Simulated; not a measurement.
# Timings for C4H8N2SSi: HF and r²SCAN

C4H8N2SSi (SMILES Cc1nsnc1C[SiH3]) has 16 atoms, and is taken here as neutral and with spin multiplicity 1. A run at the r²SCAN-D4/def2-SVP level (160 basis functions) finished in 3.3 s, on 4 threads of an Arm Neoverse V1. Every run below took under ten seconds.

Neighbour distances include: N–S 1.63 Å, Si–C 1.92 Å, C–N 1.31 to 1.32 Å, C–C 1.43 to 1.49 Å. Single points, run with an electronic-structure code. Each run used 4 threads of an Arm Neoverse V1.

| Method | Basis | Energy (hartree) | Wall time | Notes |
| --- | --- | --- | --- | --- |
| r²SCAN-D4 | def2-SVP (160 functions) | −953.79957 | 3.3 s | no search from other starts |
| HF | STO-3G (56 functions) | −940.53765 | 0.30 s |  |

No cost ratio is given, since the runs differ in settings.

The r²SCAN-D4/def2-SVP run was launched with `dft run input.yaml --threads 4 --pin off --max-ram 7830MiB --events-out events.jsonl --progress --plain --runs-dir runs`.

Times are wall-clock times, each measured once on a shared host, where other jobs can slow it. The times of the program are those of a development build of December 2026. Unless noted, its times include a search for a lower state from other starts. Results belong to these settings; their convergence is not shown here.
